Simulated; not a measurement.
# What PBE and r²SCAN cost for LaAl3N2

The system is a crystal of composition LaAl3N2. A run at the r²SCAN level (6 atoms, 8×8×6 k mesh) took 71 s, on 1 thread of an Arm Neoverse V2. Every run below took under five minutes.

Cell: 6 atoms, space group Cm, edges of 4.886, 4.886 and 6.462 Å, angles of 118°, 118° and 49.3°, 16.68 Å³ per atom. Single points with forces and stress, computed with an electronic-structure code. Settings: an 8×8×6 k mesh; no spin polarisation. Each one ran with 1 thread of an Arm Neoverse V2.
- PBE (plane waves to 420 eV with PAW; also bands on a path, DOS, Bader charges, populations and fields on a grid): 3.4 min; no gap, pressure 0.0 GPa, largest force 0.009 eV/Å
- r²SCAN (plane waves to 500 eV with PAW): 71 s; no gap, pressure −1.8 GPa, largest force 0.366 eV/Å

No cost ratio is given, since the runs differ in settings.

The r²SCAN run was launched with `dft run input.yaml --threads 1 --pin off --max-ram 2560MiB --backend cpu --events-out ev --progress --plain --runs-dir out`.

Each time is the wall time of a single run on a shared host, where other jobs can slow it. The times of the program are those of a development build of December 2026. The results hold for the settings shown, and need not be converged.
